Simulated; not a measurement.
# C4H3OS at 3 levels of theory: results, times and hardware

C4H3OS (SMILES O=C([S-])C1C=C1) has 9 atoms, and is taken here with a charge of −1 and with spin multiplicity 1. A run at the CCSD(T)/def2-SVPD level (154 basis functions) took 19 s, on 4 threads of an Arm Neoverse V2.

Neighbour distances: C–S 1.74 Å, C–O 1.24 Å, C–C 1.30 to 1.53 Å, C–H 1.09 to 1.10 Å. Single points, computed with an electronic-structure code. Each one ran with 4 threads of an Arm Neoverse V2.

| Method | Basis | Energy (hartree) | Correlation energy (hartree) | Wall time | Notes |
| --- | --- | --- | --- | --- | --- |
| MP2 | def2-TZVPPD (290 functions) | −626.69332 | −1.04900 | 5.4 s | 10 frozen orbitals |
| CCSD(T) | def2-SVPD (154 functions) | −626.21767 | −0.95273 | 19 s | 10 frozen orbitals |

No ratio is drawn from the two times, since the runs differ in settings.

Another geometry was used too. Neighbour distances: C–S 1.69 Å, C–O 1.23 Å, C–C 1.30 to 1.51 Å, C–H 1.06 to 1.09 Å. Single point, run with an electronic-structure code. Settings: def2-SVPD (154 functions); no search from other starts. r²SCAN-D4 took 1.5 s on 4 threads of an Arm Neoverse V2. Result: energy −627.18100 hartree.

The CCSD(T)/def2-SVPD run was launched with `dft run input.yaml --threads 4 --pin off --max-ram 7830MiB --events-out events.jsonl --progress --plain --runs-dir runs`.

Times are wall-clock times, each measured once on a shared host, where other jobs can slow it. The times of the program are those of a development build of December 2026. Unless noted, its times include a search for a lower state from other starts. The results hold for the settings shown, and need not be converged.
